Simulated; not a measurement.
# C2H2FNS: results and run times by method

C2H2FNS (SMILES NC1=C(F)S1) has 7 atoms, and is taken here as neutral and with spin multiplicity 1. A run at the CCSD(T)/def2-TZVPP level (194 basis functions) took 1.7 min, on 2 threads of an Arm Neoverse V1. Every run below took under five minutes.

Neighbour distances include: C–S 1.65 to 2.13 Å, C–F 1.35 Å, C–N 1.31 Å, C–C 1.42 Å. Single points, run with an electronic-structure code. Hardware for each run: 2 threads of an Arm Neoverse V1.

| Method | Basis | Energy (hartree) | Correlation energy (hartree) | HOMO–LUMO gap (eV) | Dipole (D) | Wall time | Notes |
| --- | --- | --- | --- | --- | --- | --- | --- |
| LDA | def2-TZVPP (194 functions) | −627.06680 | – | 2.31 | – | 1.6 s |  |
| BLYP-D4 | def2-TZVPP (194 functions) | −630.17345 | – | 2.43 | – | 2.6 s |  |
| B97M-V | def2-TZVPP (194 functions) | −630.05854 | – | 3.00 | – | 11 s |  |
| r²SCAN-D4 | def2-TZVPP (194 functions) | −630.06283 | – | 2.78 | 5.14 | 6.5 s | also forces |
| HSE06-D4 | def2-TZVPP (194 functions) | −629.79869 | – | 3.79 | – | 3.7 s |  |
| LC-ωPBE | def2-TZVPP (194 functions) | −629.92478 | – | 9.45 | – | 3.1 s |  |
| PBE0-D4 | def2-TZVPP (194 functions) | −629.81657 | – | 4.58 | – | 3.5 s |  |
| PBE-QIDH | def2-TZVPP (194 functions) | −629.68255 | – | – | – | 7.0 s | 9 frozen orbitals |
| MP2 | def2-QZVPP (358 functions) | −629.32252 | −1.00182 | – | – | 22 s | 9 frozen orbitals |
| RPA@PBE | def2-TZVPP (194 functions) | −629.69344 | −1.46270 | – | – | 6.0 s | 9 frozen orbitals |
| CCSD(T) | def2-TZVPP (194 functions) | −629.29603 | −0.99636 | – | – | 1.7 min | 9 frozen orbitals |

With matching settings and hardware, PBE-QIDH/def2-TZVPP took about 4.5 times as long as LDA/def2-TZVPP, RPA@PBE/def2-TZVPP about 3.9 times and CCSD(T)/def2-TZVPP about 65 times. No ratio to LDA/def2-TZVPP is drawn for r²SCAN-D4/def2-TZVPP or MP2/def2-QZVPP, since the runs differ in settings.

The CCSD(T)/def2-TZVPP run was launched with `dft run in.yaml --threads 2 --pin off --events-out ev --progress --plain --max-ram 4352MiB`.

Each time is the wall time of a single run on a host shared with other jobs, which makes it rough. The program was a development build of December 2026, and later builds may differ in speed. Unless noted, its times include a search for a lower state from other starts. Results belong to these settings; their convergence is not shown here.
